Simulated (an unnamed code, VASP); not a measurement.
La2InP3: results and run times by method

The system is a crystal of composition La2InP3. A relaxation of cell and atoms at the r²SCAN+rVV10 level (6 atoms, 6×6×4 k mesh) needed 71 s in the unnamed code, on 2 threads of an Arm Neoverse V2.

Starting cell: 6 atoms, space group P-3m1, edges of 4.179, 4.179 and 9.634 Å, angles of 90°, 90° and 120°, 24.28 Å³ per atom. Relaxation of cell and atoms, computed with the unnamed code. Further output: fields on a grid. Settings: plane waves to 500 eV with PAW; a 6×6×4 k mesh; no spin polarisation. r²SCAN+rVV10 took 71 s on 2 threads of an Arm Neoverse V2. Result: relaxed volume 24.99 Å³/atom, gap 0.46 eV.

The cell is the same as at the start above. Single point with forces and stress, run with VASP 6.6.1. Settings: plane waves to 500 eV with PAW (In_d, La, P); a 6×6×2 k mesh; no spin polarisation; PBEsol. Result: gap 0.16 eV, pressure 0.0 GPa, largest force 0.009 eV/Å.

The r²SCAN+rVV10 run was launched with:
    dft run input.yaml --threads 2 --pin off --max-ram 2211MiB --backend cpu --events-out ev --progress --plain --runs-dir out

Each time is the wall time of a single run on a host shared with other jobs, which makes it rough. The times of the unnamed code are those of a development build of December 2026. Gaps are read on the k mesh, which can miss the band edges. Results belong to these settings; their convergence is not shown here.
